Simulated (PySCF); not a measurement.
# The cost of calculations on C4H6SSi

C4H6SSi (SMILES [SiH3]c1cccs1) has 12 atoms, and is taken here as neutral and with spin multiplicity 1. An NMR calculation at the PBE0/pcSseg-1 level (146 basis functions) finished in 16 s in PySCF, on 1 thread of an Arm Neoverse V1. Every run below took under a minute.

Neighbour distances include: C–S 1.72 to 1.74 Å, Si–C 1.87 Å, C–C 1.36 to 1.41 Å, Si–H 1.46 Å. NMR calculations with field gradients, run with PySCF 2.14.0 (with in-house routines). Settings: density fitting. Hardware for each run: 1 thread of an Arm Neoverse V1.

| Method | Basis | Mean C shielding (ppm) | Mean H shielding (ppm) | HOMO–LUMO gap (eV) | Wall time | Notes |
| --- | --- | --- | --- | --- | --- | --- |
| LDA | Sadlej pVTZ (214 functions) | 57.0 | 25.00 | 4.30 | 44 s | also a triplet excitation |
| PBE0 | pcSseg-1 (146 functions) | 48.4 | 25.66 | 6.24 | 16 s |  |

No cost ratio is given, since the runs differ in settings.

Times are wall-clock times, each measured once on a shared host, where other jobs can slow it. The results hold for the settings shown, and need not be converged.
